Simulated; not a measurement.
# La6: results and run times by method

La6 has 6 atoms, and is taken here with a charge of −1 and with spin multiplicity 2. A run at the RPA@PBE/def2-TZVPD level (258 basis functions) took 4.5 min, on 4 threads of an Arm Neoverse V1, building on an earlier run. Every run below took under five minutes.

Neighbour distances: La–La 3.36 to 3.66 Å. Single points, run with an electronic-structure code. Settings: def2-TZVPD (258 functions); unrestricted; no search from other starts; core potential; started from an earlier run. Hardware for each run: 4 threads of an Arm Neoverse V1.

| Method | Energy (hartree) | Correlation energy (hartree) | Wall time | Notes |
| --- | --- | --- | --- | --- |
| PBE-D4 | −189.53298 | – | 2.5 min |  |
| B3LYP-D4 | −189.40098 | – | 3.1 min |  |
| PBE0-D4 | −189.34665 | – | 3.4 min | also forces |
| MP2 | −187.99521 | −1.30491 | 65 s | no frozen orbitals |
| RPA@PBE | −188.68441 | −2.24648 | 4.5 min | no frozen orbitals |

No ratio to PBE-D4 is drawn for the higher levels, because of different settings or a start from an earlier run. ⟨S²⟩ of the unrestricted determinant reaches 7.48, against 0.75 for a pure spin state.

The RPA@PBE run was launched with `dft run in.yaml --threads 4 --pin off --events-out ev --progress --plain --max-ram 8704MiB`.

Each time is the wall time of a single run on a host shared with other jobs, which makes it rough. The program was a development build of December 2026, and later builds may differ in speed. The results hold for the settings shown, and need not be converged.
